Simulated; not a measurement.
# C8H6: results and run times by method

C8H6 (SMILES C#CC=CC(=C)C#C) has 14 atoms, and is taken here as neutral and with spin multiplicity 1. A run at the CCSD(T)/def2-SVP level (142 basis functions) finished in 97 s, on 2 threads of an Arm Neoverse N1. Every run below took under five minutes.

Neighbour distances: C–C 1.22 to 1.46 Å, C–H 1.07 to 1.10 Å. Single points, run with an electronic-structure code. Each run used 2 threads of an Arm Neoverse N1.

| Method | Basis | Energy (hartree) | Correlation energy (hartree) | Wall time | Notes |
| --- | --- | --- | --- | --- | --- |
| MP2 | def2-TZVPP (332 functions) | −307.61160 | −1.23371 | 30 s | 8 frozen orbitals |
| CCSD(T) | def2-SVP (142 functions) | −307.16170 | −1.12315 | 97 s | 8 frozen orbitals |

No ratio is drawn from the two times, since the runs differ in settings.

Another geometry was used too. Neighbour distances: C–C 1.20 to 1.45 Å, C–H 1.05 to 1.08 Å. Single point, run with an electronic-structure code. Settings: def2-SVP (142 functions); no search from other starts. r²SCAN-D4 took 5.1 s on 2 threads of an Arm Neoverse N1. Result: energy −307.86279 hartree, HOMO–LUMO gap 3.34 eV.

The CCSD(T)/def2-SVP run was launched with `dft run input.yaml --threads 2 --pin off --max-ram 5220MiB --events-out events.jsonl --progress --plain --runs-dir runs`.

Each time is the wall time of a single run on a host shared with other jobs, which makes it rough. The program was a development build of December 2026, and later builds may differ in speed. Unless noted, its times include a search for a lower state from other starts. Results belong to these settings; their convergence is not shown here.
